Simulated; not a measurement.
# What PBE and CCSDT(Q) cost for GeSiP

GeSiP has 3 atoms, and is taken here as neutral and with spin multiplicity 2. A run at the CCSDT(Q)/cc-pVDZ level (63 basis functions) finished in 5.9 min, on 1 thread of an Intel Xeon at 2.5 GHz.

Neighbour distances: Ge–P 2.19 Å, Si–P 2.08 Å. Single points, computed with an electronic-structure code.

| Method | Basis | Energy (hartree) | Correlation energy (hartree) | Wall time | Hardware | Notes |
| --- | --- | --- | --- | --- | --- | --- |
| BLYP | cc-pVDZ (63 functions) | −2707.83157 | – | 27 s | 1 thread, Intel Xeon at 2.5 GHz | unrestricted |
| PBE | cc-pVDZ (63 functions) | −2707.15157 | – | 29 s | 1 thread, Intel Xeon at 2.5 GHz | unrestricted |
| r²SCAN | cc-pVDZ (63 functions) | −2707.69532 | – | 52 s | 1 thread, Intel Xeon at 2.5 GHz | unrestricted |
| HF | cc-pVDZ (63 functions) | −2704.95580 | – | 37 s | 1 thread, Intel Xeon at 2.5 GHz | unrestricted |
| B3LYP | cc-pVDZ (63 functions) | −2707.84050 | – | 38 s | 1 thread, Intel Xeon at 2.5 GHz | unrestricted |
| PBE0 | cc-pVDZ (63 functions) | −2707.24812 | – | 15 s | 1 thread, Intel Xeon at 2.5 GHz | unrestricted |
| ωB97M-V | cc-pVDZ (63 functions) | −2707.60936 | – | 48 s | 1 thread, Intel Xeon at 2.5 GHz | unrestricted |
| B2PLYP | cc-pVDZ (63 functions) | −2707.08703 | – | 23 s | 1 thread, Intel Xeon at 2.5 GHz | 24 frozen orbitals; unrestricted |
| MP2 | cc-pVDZ (63 functions) | −2705.21720 | −0.27675 | 91 s | 1 thread, Intel Xeon at 2.5 GHz | 19 frozen orbitals; restricted open-shell |
| RPA@PBE | cc-pVDZ (63 functions) | −2705.36511 | −0.45794 | 41 s | 1 thread, Intel Xeon at 2.5 GHz | 24 frozen orbitals; unrestricted |
| CCSD(T) | cc-pVTZ (111 functions) | −2705.40804 | −0.36064 | 14 s | 1 × NVIDIA H100 + 2 threads, AMD EPYC 7R13 (Zen 3) | 24 frozen orbitals; unrestricted; also forces |
| CCSDT(Q) | cc-pVDZ (63 functions) | −2705.25599 | −0.30018 | 5.9 min | 1 thread, Intel Xeon at 2.5 GHz | 24 frozen orbitals; unrestricted |

No ratio to PBE/cc-pVDZ is drawn for the higher levels, because of different hardware or settings or searches for a lower state. ⟨S²⟩ of the unrestricted determinant reaches 1.07, against 0.75 for a pure spin state. The T1 diagnostic reaches 0.061, so coupled cluster is less dependable here than usual. A busy host probably lengthened the run of MP2/cc-pVDZ.

The CCSDT(Q)/cc-pVDZ run was launched with `dft run in.yaml --threads 1 --pin off --events-out ev --progress --plain --max-ram 2393MiB`.

Each time is the wall time of a single run on a shared host, where other jobs can slow it. Other jobs may have used the GPU too. The program was a development build of December 2026, and later builds may differ in speed. Unless noted, its times include a search for a lower state from other starts. The results hold for the settings shown, and need not be converged.
